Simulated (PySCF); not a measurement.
C10H17Cl: results and run times by method

C10H17Cl (SMILES ClC12CCCCC1CCCC2) has 28 atoms, and is taken here as neutral and with spin multiplicity 1. An NMR calculation at the CAM-B3LYP/6-31G* level (192 basis functions) finished in 2.0 min in PySCF, on 1 thread of an Intel Xeon Platinum 8488C (Sapphire Rapids). Every run below took under five minutes.

Neighbour distances: C–Cl 1.81 Å, C–C 1.52 to 1.53 Å, C–H 1.09 to 1.10 Å. NMR calculations, run with PySCF 2.14.0 (with in-house routines). Settings: 6-31G* (192 functions); density fitting. Hardware for each run: 1 thread of an Intel Xeon Platinum 8488C (Sapphire Rapids).

Method     Mean C shielding (ppm)  Mean H shielding (ppm)  HOMO–LUMO gap (eV)  Wall time
BP86       154.5                   30.39                   6.37                2.6 min
CAM-B3LYP  160.1                   30.63                   11.40               2.0 min

At the same numerical settings on the same kind of machine, CAM-B3LYP took about 0.77 times as long as BP86. A ratio under one can come from fewer iterations or a quieter host.

Each time is the wall time of a single run on a host shared with other jobs, which makes it rough. Results belong to these settings; their convergence is not shown here.
